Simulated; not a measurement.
What PBE and HSE06 cost for YGa15As15

The system is a supercell of composition YGa15As15 with a charge of +3 per cell. A run at the HSE06 level (31 atoms, 1×1×1 shifted k mesh) needed 13 s, on one NVIDIA H100 GPU and 2 threads of an AMD EPYC 7R13 (Zen 3). Every run below took under a minute.

Cell: 31 atoms, edges of 9.812 Å, angles of 109.5°, 23.46 Å³ per atom. Single points with forces, run with an electronic-structure code. Settings: no spin polarisation. Each one ran with one NVIDIA H100 GPU and 2 threads of an AMD EPYC 7R13 (Zen 3).

Method  Basis                         k mesh         Gap (eV)  Largest force (eV/Å)  Wall time
LDA     PAW (an earlier set), 420 eV  1×1×1 shifted  0.66      0.202                 4.8 s
PBE     PAW (an earlier set), 420 eV  2×2×2 shifted  0.70      0.185                 3.9 s
r²SCAN  PAW (an earlier set), 500 eV  1×1×1 shifted  0.89      0.231                 3.0 s
HSE06   PAW (an earlier set), 420 eV  1×1×1 shifted  –         0.285                 13 s

No ratio to PBE is drawn for r²SCAN or HSE06, since the runs differ in settings. At one k point in this cell, the results of HSE06 may be off.

Times are wall-clock times, each measured once on a host shared with other jobs, which makes it rough. Other jobs may have used the GPU too. The times of the program are those of a development build of December 2026. Gaps lie between the cell's highest filled and lowest empty level on the k mesh. The 1×1×1 mesh is coarse, and a denser one would cost more. Results belong to these settings; their convergence is not shown here.
